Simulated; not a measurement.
SiPH5OF: results and run times by method

SiPH5OF (SMILES O[SiH2][PH2+]F) has 9 atoms, and is taken here with a charge of +1 and with spin multiplicity 1. A run at the r²SCAN-D4/def2-SVP level (89 basis functions) needed 2.5 s, on 1 thread of an Intel Xeon Platinum 8259CL (Cascade Lake). Every run below took under ten seconds.

Neighbour distances include: Si–P 2.38 Å, P–F 1.59 Å, Si–O 1.59 Å, P–H 1.39 Å. Single points, run with an electronic-structure code. Each one ran with 1 thread of an Intel Xeon Platinum 8259CL (Cascade Lake).

Method     Basis                    Energy (hartree)  HOMO–LUMO gap (eV)  Wall time  Notes
r²SCAN-D4  def2-SVP (89 functions)  −808.20358        5.14                2.5 s      no search from other starts
HF         STO-3G (33 functions)    −797.12097        –                   0.32 s

No ratio is drawn from the two times, since the runs differ in settings.

The r²SCAN-D4/def2-SVP run was launched with:
    dft run input.yaml --threads 1 --pin off --max-ram 2610MiB --events-out events.jsonl --progress --plain --runs-dir runs

Times are wall-clock times, each measured once on a shared host, where other jobs can slow it. The program was a development build of December 2026, and later builds may differ in speed. Unless noted, its times include a search for a lower state from other starts. The results hold for the settings shown, and need not be converged.
